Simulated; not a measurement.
# Timings for B31As32: PBEsol and HSE06

The system is a supercell of composition B31As32 with a charge of −2 per cell. A run at the HSE06 level (63 atoms, 1×1×1 shifted k mesh) finished in 55 s, on one NVIDIA GB300 GPU and 8 threads of an Arm Neoverse V2.

Cell: 63 atoms, edges of 9.536 Å, angles of 90°, 13.76 Å³ per atom. Single point with forces, populations and analysis of states, computed with an electronic-structure code. Settings: plane waves to 420 eV with PAW; a 1×1×1 shifted k mesh; spin-polarised; symmetry off. HSE06 took 55 s on one NVIDIA GB300 GPU and 8 threads of an Arm Neoverse V2. Result: largest force 0.297 eV/Å.

At one k point in this cell, the results of HSE06 may be off.

Starting cell: 63 atoms, edges of 9.536 Å, angles of 90°, 13.76 Å³ per atom. Its atoms' positions may differ from those above. Relaxation of the atoms, computed with an electronic-structure code. Further output: populations. Settings: plane waves to 420 eV with PAW; a 1×1×1 shifted k mesh; spin-polarised; symmetry off. PBEsol took 10 s on one NVIDIA GB300 GPU and 8 threads of an Arm Neoverse V2. Result: gap 0.10 eV, net moment 1.00 μB.

The HSE06 run was launched with `dft run in.yaml --threads 8 --pin off --max-ram 118750MiB --runs-dir r --events-out ev --progress --plain --backend cuda --devices 0,`.

Each time is the wall time of a single run on a host shared with other jobs, which makes it rough. Other jobs may have used the GPU too. The times of the program are those of a development build of December 2026. With spin, its times can include a search for a lower state. Gaps lie between the cell's highest filled and lowest empty level on the k mesh. The results hold for the settings shown, and need not be converged.
